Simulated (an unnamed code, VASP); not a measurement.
# The cost of calculations on Rb3InCl6

The system is a crystal of composition Rb3InCl6. A relaxation of cell and atoms at the r²SCAN+rVV10 level (10 atoms, 4×4×4 k mesh) finished in 81 s in the unnamed code, on 4 threads of an Arm Neoverse V1.

Starting cell: 10 atoms, space group R-3, edges of 7.563 Å, angles of 63.4°, 32.92 Å³ per atom. Relaxation of cell and atoms, run with the unnamed code. Further output: fields on a grid. Settings: plane waves to 500 eV with PAW; a 4×4×4 k mesh; no spin polarisation. r²SCAN+rVV10 took 81 s on 4 threads of an Arm Neoverse V1. Result: relaxed volume 32.32 Å³/atom, gap 4.49 eV.

The cell is the same as at the start above. Single point with forces and stress, run with VASP 6.6.1. Settings: plane waves to 500 eV with PAW (Cl, In_d, Rb_sv); a 4×4×4 k mesh; no spin polarisation; PBEsol. Result: gap 3.78 eV, pressure 0.0 GPa, largest force 0.006 eV/Å.

The r²SCAN+rVV10 run was launched with `dft run input.yaml --threads 4 --pin off --max-ram 4608MiB --backend cpu --events-out ev --progress --plain --runs-dir out`.

Times are wall-clock times, each measured once on a shared host, where other jobs can slow it. The unnamed code was a development build of December 2026, and later builds may differ in speed. Gaps are read on the k mesh, which can miss the band edges. Results belong to these settings; their convergence is not shown here.
